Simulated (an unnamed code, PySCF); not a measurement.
C5H3FN2O: results and run times by method

C5H3FN2O (SMILES Cc1nc(C#N)c(F)o1) has 12 atoms, and is taken here as neutral and with spin multiplicity 1. A run at the CCSD(T)/def2-SVP level (141 basis functions) took 41 s in the unnamed code, on 4 threads of an Arm Neoverse V1.

Neighbour distances include: C–F 1.31 Å, C–O 1.35 to 1.39 Å, C–N 1.17 to 1.40 Å, C–C 1.38 to 1.48 Å. Single points, run with the unnamed code. Each run used 4 threads of an Arm Neoverse V1.

Method   Basis                       Energy (hartree)  Correlation energy (hartree)  Wall time  Notes
MP2      def2-TZVPP (321 functions)  −476.06664        −1.63889                      10 s       9 frozen orbitals
CCSD(T)  def2-SVP (141 functions)    −475.27447        −1.40326                      41 s       9 frozen orbitals

No cost ratio is given, since the runs differ in settings.

Another geometry was used too. Neighbour distances include: C–F 1.32 Å, C–O 1.34 to 1.36 Å, C–N 1.14 to 1.38 Å, C–C 1.37 to 1.48 Å. NMR calculation with field gradients, run with PySCF 2.14.0 (with in-house routines). Settings: pcSseg-1 (168 functions); density fitting; PBE0. Result: mean C shielding 75.3 ppm, mean H shielding 29.16 ppm, HOMO–LUMO gap 6.55 eV.

Neighbour distances include: C–F 1.32 Å, C–O 1.34 to 1.36 Å, C–N 1.14 to 1.38 Å, C–C 1.37 to 1.48 Å. Single point, computed with the unnamed code. Settings: def2-SVP (141 functions); no search from other starts. r²SCAN-D4 took 1.9 s on 4 threads of an Arm Neoverse V1. Result: energy −476.26254 hartree.

The CCSD(T)/def2-SVP run was launched with:
    dft run input.yaml --threads 4 --pin off --max-ram 7830MiB --events-out events.jsonl --progress --plain --runs-dir runs

Times are wall-clock times, each measured once on a shared host, where other jobs can slow it. The unnamed code was a development build of December 2026, and later builds may differ in speed. Unless noted, its times include a search for a lower state from other starts. Results belong to these settings; their convergence is not shown here.
